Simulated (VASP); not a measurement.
# CsVI3: results and run times by method

The system is a crystal of composition CsVI3. A run at the r²SCAN level (10 atoms, 5×5×5 k mesh) took 23 min in VASP, with 1 MPI rank on an Intel Xeon Platinum 8481C (Sapphire Rapids).

Cell: 10 atoms, space group P6_3/mmc, edges of 8.124, 8.124 and 6.774 Å, angles of 90°, 90° and 120°, 38.72 Å³ per atom. Single points with forces and stress, computed with VASP 6.6.1.
- PBE+U (plane waves to 500 eV with PAW (Cs_sv, I, V_sv); 3×3×3 mesh; U = 3 eV on V; spin-polarised; also populations): 6.6 min with 1 MPI rank on an Intel Xeon Platinum 8259CL (Cascade Lake); gap 2.87 eV, pressure 0.6 GPa, largest force 0.338 eV/Å, net moment 0.00 μB
- PBEsol+U (plane waves to 500 eV with PAW (Cs_sv, I, V_sv); 3×3×3 mesh; U = 7 eV on V; spin-polarised; also populations and fields on a grid): 6.3 min with 1 MPI rank on an Intel Xeon; gap 3.44 eV, pressure 0.2 GPa, largest force 0.134 eV/Å, net moment 6.00 μB
- r²SCAN (plane waves to 520 eV with PAW (Cs_sv, I, V_sv); 5×5×5 mesh; no spin polarisation): 23 min with 1 MPI rank on an Intel Xeon Platinum 8481C (Sapphire Rapids); no gap, pressure −2.0 GPa, largest force 0.815 eV/Å

No ratio to PBE+U is drawn for r²SCAN, since the runs differ in hardware and settings. The time of r²SCAN includes a first step with PBE, which took 6.1 min.

Each step of the r²SCAN run was launched with `mpirun -np 1 vasp_std > vasp.out`.

Times are wall-clock times, each measured once on a shared host, where other jobs can slow it. Gaps are read on the k mesh, which can miss the band edges. Results belong to these settings; their convergence is not shown here.
